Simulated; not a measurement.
# Zr31TaO64 at 2 levels of theory: results, times and hardware

The system is a supercell of composition Zr31TaO64 with a charge of −1 per cell. A run at the r²SCAN level (96 atoms, 1×1×1 k mesh) took 10 s, on 8 threads of an Intel Xeon 6975P-C (Granite Rapids). Every run below took under a minute.

Cell: 96 atoms, edges of 10.379, 10.483 and 10.758 Å, angles of 90°, 99.7° and 90°, 12.02 Å³ per atom. Single points with forces, run with an electronic-structure code. Settings: no spin polarisation. Each one ran with 8 threads of an Intel Xeon 6975P-C (Granite Rapids).
- PBE (plane waves to 420 eV with PAW (an earlier set); 2×2×2 shifted mesh; started from an earlier run; also populations and analysis of states): 47 s; gap 0.08 eV, largest force 0.208 eV/Å
- r²SCAN (plane waves to 500 eV with PAW (an earlier set); 1×1×1 mesh): 10 s; gap 0.23 eV, largest force 0.145 eV/Å

No cost ratio is given, since the runs differ in settings.

The r²SCAN run was launched with `dft run input.yaml --threads 8 --pin off --max-ram 19783MiB --backend cpu --events-out ev --progress --plain --runs-dir out`.

Times are wall-clock times, each measured once on a host shared with other jobs, which makes it rough. The program was a development build of December 2026, and later builds may differ in speed. Gaps lie between the cell's highest filled and lowest empty level on the k mesh. Results belong to these settings; their convergence is not shown here.
